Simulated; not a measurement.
# C4MoN4O4: results and run times by method

C4MoN4O4 has 13 atoms, and is taken here as neutral and with spin multiplicity 1. A run at the MP2/def2-SVP level (199 basis functions) needed 6.5 s, on 4 threads of an Intel Xeon Platinum 8259CL (Cascade Lake), building on an earlier run. Every run below took under a minute.

Neighbour distances: Mo–N 1.91 Å, C–O 1.18 Å, C–N 1.22 Å. Single points, computed with an electronic-structure code. Settings: core potential. Hardware for each run: 4 threads of an Intel Xeon Platinum 8259CL (Cascade Lake).

| Method | Basis | Energy (hartree) | Correlation energy (hartree) | HOMO–LUMO gap (eV) | Wall time | Notes |
| --- | --- | --- | --- | --- | --- | --- |
| PBE-D4 | def2-TZVP (412 functions) | −740.30027 | – | – | 7.0 s | no search from other starts; started from an earlier run |
| r²SCAN-D4 | def2-TZVP (412 functions) | −740.66065 | – | – | 13 s | no search from other starts; started from an earlier run; also forces |
| BHLYP-D4 | def2-TZVP (412 functions) | −740.44669 | – | 3.93 | 42 s | no search from other starts; started from an earlier run |
| HSE06-D4 | def2-mTZVPP (301 functions) | −740.11201 | – | – | 37 s |  |
| PBE0-D4 | def2-TZVP (412 functions) | −740.19162 | – | 1.65 | 37 s | no search from other starts; started from an earlier run |
| PBE-QIDH | def2-TZVP (412 functions) | −739.95843 | – | – | 31 s | 12 frozen orbitals; no search from other starts; started from an earlier run |
| MP2 | def2-SVP (199 functions) | −737.98168 | −2.17505 | – | 6.5 s | 12 frozen orbitals; no search from other starts; started from an earlier run |

No ratio to PBE-D4/def2-TZVP is drawn for the higher levels, because of different settings or a start from an earlier run.

The MP2/def2-SVP run was launched with `dft run in.yaml --threads 4 --pin off --events-out ev --progress --plain --max-ram 6963MiB`.

Times are wall-clock times, each measured once on a host shared with other jobs, which makes it rough. The times of the program are those of a development build of December 2026. Unless noted, its times include a search for a lower state from other starts. The results hold for the settings shown, and need not be converged.
